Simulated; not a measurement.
# How long does HSE06 take for HfGe2?

The system is a crystal of composition HfGe2. A run at the HSE06 level (6 atoms, 3×3×3 k mesh) finished in 68 s, on 2 threads of an Intel Xeon 6975P-C (Granite Rapids). Every run below took under ten minutes.

Starting cell: 6 atoms, space group Cmcm, edges of 7.741, 7.741 and 3.780 Å, angles of 90°, 90° and 151.5°, 18.03 Å³ per atom. Relaxations of cell and atoms, computed with an electronic-structure code. Settings: no spin polarisation. Each one ran with 2 threads of an Arm Neoverse V1.

| Method | Basis | k mesh | Relaxed volume (Å³/atom) | Gap (eV) | Wall time | Notes |
| --- | --- | --- | --- | --- | --- | --- |
| PBE | PAW (an earlier set), 420 eV | 6×6×6 | 18.14 | none | 1.7 min |  |
| PBEsol | PAW (an earlier set), 420 eV | 6×6×6 | 17.40 | none | 1.8 min |  |
| r²SCAN | PAW, 500 eV | 9×9×9 | 17.79 | none | 7.6 min | also fields on a grid |

No ratio to PBE is drawn for r²SCAN, since the runs differ in settings.

Another cell: 6 atoms, space group Cmcm, edges of 3.907, 7.964 and 3.878 Å, angles of 90°, 90° and 75.8°, 19.50 Å³ per atom. Single point with forces, stress, DOS, Bader charges, populations and fields on a grid, computed with an electronic-structure code. Settings: plane waves to 420 eV with PAW; a 3×3×3 k mesh; no spin polarisation. HSE06 took 68 s on 2 threads of an Intel Xeon 6975P-C (Granite Rapids). Result: no gap, pressure −8.8 GPa, largest force 0.184 eV/Å.

The HSE06 run was launched with `dft run input.yaml --threads 2 --pin off --max-ram 5120MiB --backend cpu --events-out ev --progress --plain --runs-dir out`.

Each time is the wall time of a single run on a shared host, where other jobs can slow it. The times of the program are those of a development build of December 2026. The 3×3×3 mesh is coarse, and a denser one would cost more. The results hold for the settings shown, and need not be converged.
